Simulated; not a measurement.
# MgCd15Si16P32 at 2 levels of theory: results, times and hardware

The system is a supercell of composition MgCd15Si16P32 with a charge of +1 per cell. A run at the HSE06 level (64 atoms, 1×1×1 shifted k mesh) needed 69 s, on one NVIDIA GB300 GPU and 8 threads of an Arm Neoverse V2.

Cell: 64 atoms, edges of 11.289, 11.289 and 10.501 Å, angles of 90°, 20.91 Å³ per atom. Single point with forces, populations and analysis of states, run with an electronic-structure code. Settings: plane waves to 420 eV with PAW; a 1×1×1 shifted k mesh; spin-polarised; symmetry off. HSE06 took 69 s on one NVIDIA GB300 GPU and 8 threads of an Arm Neoverse V2. Result: largest force 0.250 eV/Å.

At one k point in this cell, the results of HSE06 may be off.

Starting cell: 64 atoms, edges of 11.289, 11.289 and 10.501 Å, angles of 90°, 20.91 Å³ per atom. Its atoms' positions may differ from those above. Relaxation of the atoms, computed with an electronic-structure code. Further output: populations. Settings: plane waves to 420 eV with PAW; a 1×1×1 shifted k mesh; spin-polarised; symmetry off. PBEsol took 9.4 s on one NVIDIA GB300 GPU and 8 threads of an Arm Neoverse V2. Result: gap 0.03 eV, net moment 0.65 μB.

The HSE06 run was launched with `dft run in.yaml --threads 8 --pin off --max-ram 118750MiB --runs-dir r --events-out ev --progress --plain --backend cuda --devices 0,`.

Each time is the wall time of a single run on a host shared with other jobs, which makes it rough. Other jobs may have used the GPU too. The times of the program are those of a development build of December 2026. With spin, its times can include a search for a lower state. Gaps lie between the cell's highest filled and lowest empty level on the k mesh. The results hold for the settings shown, and need not be converged.
